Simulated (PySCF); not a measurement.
# How long does mPW1PW91 take for C4H8O2Si?

C4H8O2Si (SMILES COC(=O)C=C[SiH3]) has 15 atoms, and is taken here as neutral and with spin multiplicity 1. An NMR calculation at the mPW1PW91/pcSseg-1 level (166 basis functions) finished in 9.2 s in PySCF, on 1 thread of an AMD EPYC 9R45 (Zen 5). Every run below took under a minute.

Neighbour distances include: Si–C 1.88 Å, C–O 1.21 to 1.42 Å, C–C 1.33 to 1.48 Å, Si–H 1.46 Å. NMR calculations, computed with PySCF 2.14.0 (with in-house routines). Settings: pcSseg-1 (166 functions); density fitting. Hardware for each run: 1 thread of an AMD EPYC 9R45 (Zen 5).

| Method | Mean C shielding (ppm) | Mean H shielding (ppm) | HOMO–LUMO gap (eV) | Wall time | Notes |
| --- | --- | --- | --- | --- | --- |
| OPBE | 64.1 | 26.79 | 3.88 | 16 s |  |
| mPW1PW91 | 54.1 | 26.81 | 6.59 | 9.2 s | continuum solvent, water |

No cost ratio is given, since the runs differ in settings.

Times are wall-clock times, each measured once on a shared host, where other jobs can slow it. Results belong to these settings; their convergence is not shown here.
